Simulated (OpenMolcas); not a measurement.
What PBE and CCSD(T) cost for AlH2S

AlH2S (SMILES [AlH][SH]) has 4 atoms, and is taken here as neutral and with spin multiplicity 4, which need not be its ground state. A run at the CCSD(T)/STO-3G level (20 basis functions) needed 3.9 s in OpenMolcas, on 1 thread of an Intel Xeon Platinum 8488C (Sapphire Rapids). Every run below took under a minute.

Neighbour distances: Al–S 2.22 Å, S–H 1.33 Å, Al–H 1.57 Å. Single points, computed with OpenMolcas 26.06. Settings: STO-3G (20 functions). Hardware for each run: 1 thread of an Intel Xeon Platinum 8488C (Sapphire Rapids).

Method   Energy (hartree)  Dipole (D)  Wall time  Notes
PBE      −633.86013        1.98        9.0 s      unrestricted
SVWN5    −631.68782        1.80        5.7 s      unrestricted
r²SCAN   −634.15777        2.29        9.3 s      unrestricted
HF       −633.10326        4.44        2.2 s      unrestricted
B3LYP    −634.20131        2.58        8.7 s      unrestricted
M06-2X   −634.21495        3.41        10 s       unrestricted
PBE0     −633.95289        2.77        7.2 s      unrestricted
CCSD(T)  −633.15114        –           3.9 s      10 frozen orbitals; restricted open-shell

At the same numerical settings on the same kind of machine, r²SCAN took about as long as PBE, and PBE0 about 0.80 times as long. A ratio under one can come from fewer iterations or a quieter host. No ratio to PBE is drawn for CCSD(T), since the runs differ in settings.

The CCSD(T) run was launched with:
    pymolcas test.input > test.log

Each time is the wall time of a single run on a host shared with other jobs, which makes it rough. Results belong to these settings; their convergence is not shown here.
